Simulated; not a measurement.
# WH2O2Cl2F2 at 11 levels of theory: results, times and hardware

WH2O2Cl2F2 (SMILES [OH][W]([OH])([F])([F])([Cl])[Cl]) has 9 atoms, and is taken here as neutral and with spin multiplicity 1. A run at the CCSD(T)/def2-SVP level (134 basis functions) needed 41 s, on 4 threads of an Arm Neoverse V1.

Neighbour distances: W–Cl 2.32 Å, W–F 1.86 Å, W–O 1.84 Å, O–H 0.96 Å. Single points, computed with an electronic-structure code. Settings: core potential. Each one ran with 4 threads of an Arm Neoverse V1.

| Method | Basis | Energy (hartree) | Correlation energy (hartree) | HOMO–LUMO gap (eV) | Dipole (D) | Wall time | Notes |
| --- | --- | --- | --- | --- | --- | --- | --- |
| LDA | def2-TZVPP (292 functions) | −1333.91818 | – | 3.23 | – | 2.4 s |  |
| BLYP-D4 | def2-TZVPP (292 functions) | −1339.28069 | – | 3.20 | – | 4.7 s |  |
| B97M-V | def2-TZVPP (292 functions) | −1338.94916 | – | 3.67 | – | 17 s |  |
| r²SCAN-D4 | def2-TZVPP (292 functions) | −1339.14300 | – | 3.58 | 3.07 | 9.5 s | also forces |
| HSE06-D4 | def2-TZVPP (292 functions) | −1338.60332 | – | 4.50 | – | 9.0 s |  |
| PBE0-D4 | def2-TZVPP (292 functions) | −1338.63397 | – | 5.28 | – | 8.0 s |  |
| ωB97X-V | def2-TZVPP (292 functions) | −1338.98913 | – | 9.71 | – | 19 s |  |
| B2PLYP | def2-TZVPP (292 functions) | −1338.71745 | – | – | – | 14 s | 14 frozen orbitals |
| MP2 | def2-TZVPP (292 functions) | −1337.43175 | −1.88027 | – | – | 9.5 s | 14 frozen orbitals |
| RPA@PBE | def2-TZVPP (292 functions) | −1338.21324 | −2.80039 | – | – | 21 s | 14 frozen orbitals |
| CCSD(T) | def2-SVP (134 functions) | −1336.18983 | −1.44274 | – | – | 41 s | 14 frozen orbitals |

At the same numerical settings on the same kind of machine, B2PLYP/def2-TZVPP took about 5.6 times as long as LDA/def2-TZVPP, MP2/def2-TZVPP about 3.9 times and RPA@PBE/def2-TZVPP about 8.7 times. No ratio to LDA/def2-TZVPP is drawn for r²SCAN-D4/def2-TZVPP or CCSD(T)/def2-SVP, since the runs differ in settings.

The CCSD(T)/def2-SVP run was launched with `dft run in.yaml --threads 4 --pin off --events-out ev --progress --plain --max-ram 11315MiB`.

Each time is the wall time of a single run on a shared host, where other jobs can slow it. The program was a development build of December 2026, and later builds may differ in speed. Unless noted, its times include a search for a lower state from other starts. Results belong to these settings; their convergence is not shown here.
